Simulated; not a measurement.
# In32O46F2 at 2 levels of theory: results, times and hardware

The system is a supercell of composition In32O46F2 with a charge of +2 per cell. A run at the HSE06 level (80 atoms, 1×1×1 shifted k mesh) took 27 s, on one NVIDIA GB200 GPU and 8 threads of an Arm Neoverse V2. Every run below took under a minute.

Cell: 80 atoms, edges of 10.161 Å, angles of 90°, 13.12 Å³ per atom. Single point with forces, populations and analysis of states, computed with an electronic-structure code. Settings: plane waves to 420 eV with PAW; a 1×1×1 shifted k mesh; no spin polarisation; symmetry off. HSE06 took 27 s on one NVIDIA GB200 GPU and 8 threads of an Arm Neoverse V2. Result: gap 3.50 eV, largest force 0.181 eV/Å.

Starting cell: 80 atoms, edges of 10.161 Å, angles of 90°, 13.12 Å³ per atom. Its atoms' positions may differ from those above. Relaxation of the atoms, run with an electronic-structure code. Further output: populations. Settings: plane waves to 420 eV with PAW; a 1×1×1 shifted k mesh; no spin polarisation; symmetry off. PBEsol took 4.7 s on one NVIDIA GB200 GPU and 8 threads of an Arm Neoverse V2. Result: gap 2.02 eV.

The HSE06 run was launched with `dft run in.yaml --threads 8 --pin off --max-ram 118750MiB --runs-dir r --events-out ev --progress --plain --backend cuda --devices 0, --max-vram 170GiB`.

Each time is the wall time of a single run on a host shared with other jobs, which makes it rough. Other jobs may have used the GPU too. The program was a development build of December 2026, and later builds may differ in speed. Gaps lie between the cell's highest filled and lowest empty level on the k mesh. Results belong to these settings; their convergence is not shown here.
